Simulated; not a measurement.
# How long does CCSD(T) take for C2H5FO?

C2H5FO has 9 atoms, and is taken here as neutral and with spin multiplicity 1. A run at the CCSD(T)/def2-TZVPP level (194 basis functions) finished in 41 s, on 4 threads of a virtual AMD Turin. Every run below took under a minute.

Neighbour distances include: C–O 1.34 Å, C–C 1.33 Å, F–H 0.94 Å, O–H 0.96 Å. No bond of normal length joins HF and C2H4O, which come within 2.04 Å. The geometry need not be a minimum. Single points, computed with an electronic-structure code. Each one ran with 4 threads of a virtual AMD Turin.

| Method | Basis | Energy (hartree) | Correlation energy (hartree) | HOMO–LUMO gap (eV) | Wall time | Notes |
| --- | --- | --- | --- | --- | --- | --- |
| LDA | def2-TZVPP (194 functions) | −252.45374 | – | – | 0.81 s |  |
| PBE-D4 | def2-TZVPP (194 functions) | −254.09995 | – | – | 0.96 s |  |
| B97M-V | def2-TZVPP (194 functions) | −254.31411 | – | – | 3.3 s |  |
| r²SCAN-D4 | def2-TZVPP (194 functions) | −254.24860 | – | – | 1.7 s |  |
| HF | STO-3G (25 functions) | −249.48369 | – | – | 0.26 s |  |
| B3LYP-D4 | def2-TZVPP (194 functions) | −254.39157 | – | – | 1.5 s |  |
| PBE0-D4 | def2-TZVPP (194 functions) | −254.10620 | – | 7.58 | 1.6 s |  |
| ωB97M-V | def2-TZVPP (194 functions) | −254.28300 | – | – | 2.8 s |  |
| PBE-QIDH | def2-TZVPP (194 functions) | −254.06836 | – | – | 2.8 s | 4 frozen orbitals |
| MP2 | def2-QZVPP (378 functions) | −253.95319 | −0.91027 | – | 15 s | 4 frozen orbitals |
| RPA@PBE | def2-TZVPP (194 functions) | −254.30834 | −1.32017 | – | 2.2 s | 4 frozen orbitals |
| CCSD(T) | def2-TZVPP (194 functions) | −253.92702 | −0.89598 | – | 41 s | 4 frozen orbitals |

With matching settings and hardware, PBE-QIDH/def2-TZVPP took about 0.85 times as long as B97M-V/def2-TZVPP, RPA@PBE/def2-TZVPP about 0.66 times and CCSD(T)/def2-TZVPP about 13 times. A ratio under one can come from fewer iterations or a quieter host. No ratio to B97M-V/def2-TZVPP is drawn for MP2/def2-QZVPP, since the runs differ in settings.

The CCSD(T)/def2-TZVPP run was launched with `dft run in.yaml --threads 4 --pin off --events-out ev --progress --plain --max-ram 9574MiB`.

Times are wall-clock times, each measured once on a host shared with other jobs, which makes it rough. The times of the program are those of a development build of December 2026. Unless noted, its times include a search for a lower state from other starts. The results hold for the settings shown, and need not be converged.
